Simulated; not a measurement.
# How long does CCSD(T) take for CH7FSiSn?

CH7FSiSn (SMILES F[CH2][SnH2][SiH3]) has 11 atoms, and is taken here as neutral and with spin multiplicity 1. A run at the CCSD(T)/def2-TZVPP level (252 basis functions) needed 4.2 min, on 4 threads of an Arm Neoverse V1.

Neighbour distances include: Sn–Si 2.56 Å, Sn–C 2.18 Å, C–F 1.39 Å, Sn–H 1.71 Å. Single points, run with an electronic-structure code. Settings: core potential. Each one ran with 4 threads of an Arm Neoverse V1.

| Method | Basis | Energy (hartree) | Correlation energy (hartree) | HOMO–LUMO gap (eV) | Dipole (D) | Wall time | Notes |
| --- | --- | --- | --- | --- | --- | --- | --- |
| PBE-D4 | def2-TZVPP (252 functions) | −645.67718 | – | 5.62 | 1.17 | 2.8 s | also forces |
| r²SCAN-D4 | def2-TZVPP (252 functions) | −645.97043 | – | 6.16 | 1.22 | 6.0 s | also forces |
| B3LYP-D4 | def2-TZVPP (252 functions) | −646.10122 | – | 7.16 | 1.29 | 6.5 s | also forces |
| PBE0-D4 | def2-TZVPP (252 functions) | −645.72575 | – | 7.57 | – | 3.6 s |  |
| ωB97X-V | def2-TZVPP (252 functions) | −645.87724 | – | 11.59 | – | 8.5 s |  |
| B2PLYP | def2-TZVPP (252 functions) | −645.55476 | – | – | – | 6.0 s | 11 frozen orbitals |
| MP2 | def2-QZVPP (476 functions) | −644.86002 | −1.14522 | – | – | 24 s | 11 frozen orbitals |
| CCSD(T) | def2-TZVPP (252 functions) | −644.65500 | −0.95721 | – | – | 4.2 min | 11 frozen orbitals |

With matching settings and hardware, r²SCAN-D4/def2-TZVPP took about 2.1 times as long as PBE-D4/def2-TZVPP, and B3LYP-D4/def2-TZVPP about 2.3 times. No ratio to PBE-D4/def2-TZVPP is drawn for the other higher levels, since the runs differ in settings.

The CCSD(T)/def2-TZVPP run was launched with `dft run in.yaml --threads 4 --pin off --events-out ev --progress --plain --max-ram 10444MiB`.

Times are wall-clock times, each measured once on a shared host, where other jobs can slow it. The program was a development build of December 2026, and later builds may differ in speed. Unless noted, its times include a search for a lower state from other starts. The results hold for the settings shown, and need not be converged.
